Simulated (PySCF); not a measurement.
# How long does B3LYP take for C4H3BF2S?

C4H3BF2S (SMILES FB(F)c1ccsc1) has 11 atoms, and is taken here as neutral and with spin multiplicity 1. An NMR calculation at the B3LYP/pcSseg-1 level (158 basis functions) took 27 s in PySCF, on 1 thread of an Arm Neoverse N1. Every run below took under a minute.

Neighbour distances include: C–S 1.71 to 1.72 Å, B–F 1.32 Å, C–C 1.37 to 1.43 Å, B–C 1.54 Å. NMR calculations, computed with PySCF 2.14.0 (with in-house routines). Settings: pcSseg-1 (158 functions); density fitting. Hardware for each run: 1 thread of an Arm Neoverse N1.

| Method | Mean C shielding (ppm) | Mean H shielding (ppm) | HOMO–LUMO gap (eV) | Wall time |
| --- | --- | --- | --- | --- |
| BP86 | 44.0 | 23.79 | 4.18 | 36 s |
| OPBE | 55.6 | 23.66 | 4.24 | 36 s |
| B3LYP | 39.7 | 23.87 | 5.65 | 27 s |
| PBE0 | 45.7 | 23.62 | 6.07 | 27 s |
| mPW1PW91 | 44.6 | 23.69 | 6.06 | 26 s |

On like hardware and at like settings, PBE0 took about 0.73 times as long as BP86. A ratio under one can come from fewer iterations or a quieter host.

Each time is the wall time of a single run on a host shared with other jobs, which makes it rough. Results belong to these settings; their convergence is not shown here.
